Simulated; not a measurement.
# The cost of calculations on C4H6Se2

C4H6Se2 (SMILES CC1C=C[Se][Se]1) has 12 atoms, and is taken here as neutral and with spin multiplicity 1. A run at the CCSD(T)/def2-SVP level (150 basis functions) took 47 s, on 4 threads of an Arm Neoverse V2. Every run below took under a minute.

Neighbour distances: Se–Se 2.36 Å, C–Se 1.89 to 1.98 Å, C–C 1.34 to 1.52 Å, C–H 1.09 to 1.10 Å. Single points, computed with an electronic-structure code. Hardware for each run: 4 threads of an Arm Neoverse V2.
- MP2 (def2-TZVPP, 304 functions; 22 frozen orbitals): 13 s; energy −4955.89674 hartree, correlation energy −1.20482 hartree
- CCSD(T) (def2-SVP, 150 functions; 22 frozen orbitals): 47 s; energy −4955.01154 hartree, correlation energy −1.08879 hartree

No ratio is drawn from the two times, since the runs differ in settings.

Another geometry was used too. Neighbour distances: Se–Se 2.33 Å, C–Se 1.89 to 2.01 Å, C–C 1.32 to 1.52 Å, C–H 1.08 to 1.09 Å. Single point, computed with an electronic-structure code. Settings: def2-SVP (150 functions); no search from other starts. r²SCAN-D4 took 2.2 s on 4 threads of an Arm Neoverse V2. Result: energy −4958.32903 hartree.

The CCSD(T)/def2-SVP run was launched with `dft run input.yaml --threads 4 --pin off --max-ram 7830MiB --events-out events.jsonl --progress --plain --runs-dir runs`.

Times are wall-clock times, each measured once on a host shared with other jobs, which makes it rough. The times of the program are those of a development build of December 2026. Unless noted, its times include a search for a lower state from other starts. Results belong to these settings; their convergence is not shown here.
